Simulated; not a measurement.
# What PBE and HSE06 cost for Cs2Au2SnS4

The system is a crystal of composition Cs2Au2SnS4. A run at the HSE06 level (18 atoms, 4×4×4 k mesh) finished in 5.3 min, on one NVIDIA H100 GPU and 4 threads of an AMD EPYC 7R13 (Zen 3). Every run below took under ten minutes.

Cell: 18 atoms, space group Fddd, edges of 14.495, 12.930 and 7.878 Å, angles of 84.6°, 62.6° and 32.8°, 31.26 Å³ per atom. Single points with forces, stress and bands on a path, computed with an electronic-structure code. Settings: no spin polarisation. Each one ran with one NVIDIA H100 GPU and 4 threads of an AMD EPYC 7R13 (Zen 3).

| Method | Basis | k mesh | Gap (eV) | Pressure (GPa) | Largest force (eV/Å) | Wall time | Notes |
| --- | --- | --- | --- | --- | --- | --- | --- |
| PBE | PAW, 420 eV | 6×6×6 | 2.07 | 1.3 | 0.230 | 8.0 s | also fields on a grid |
| r²SCAN | PAW, 500 eV | 6×6×6 | 2.42 | 0.0 | 0.002 | 9.8 s |  |
| HSE06 | PAW, 420 eV | 4×4×4 | 3.08 | 0.2 | 0.174 | 5.3 min |  |
| PBE0 | PAW, 420 eV | 4×4×4 | 3.77 | 0.1 | 0.193 | 6.4 min | also fields on a grid |

No ratio to PBE is drawn for r²SCAN, HSE06 or PBE0, since the runs differ in settings.

Starting cell: 18 atoms, space group Fddd, edges of 14.942, 13.351 and 8.030 Å, angles of 84.8°, 62.9° and 32.4°, 33.30 Å³ per atom. Relaxation of cell and atoms, computed with an electronic-structure code. Settings: plane waves to 500 eV with PAW; a 4×4×4 k mesh; no spin polarisation. r²SCAN took 17 s on one NVIDIA H100 GPU and 4 threads of an AMD EPYC 7R13 (Zen 3). Result: relaxed volume 31.26 Å³/atom, gap 2.42 eV.

Times are wall-clock times, each measured once on a shared host, where other jobs can slow it. Other jobs may have used the GPU too. The program was a development build of December 2026, and later builds may differ in speed. Gaps are read on the k mesh, which can miss the band edges. The results hold for the settings shown, and need not be converged.
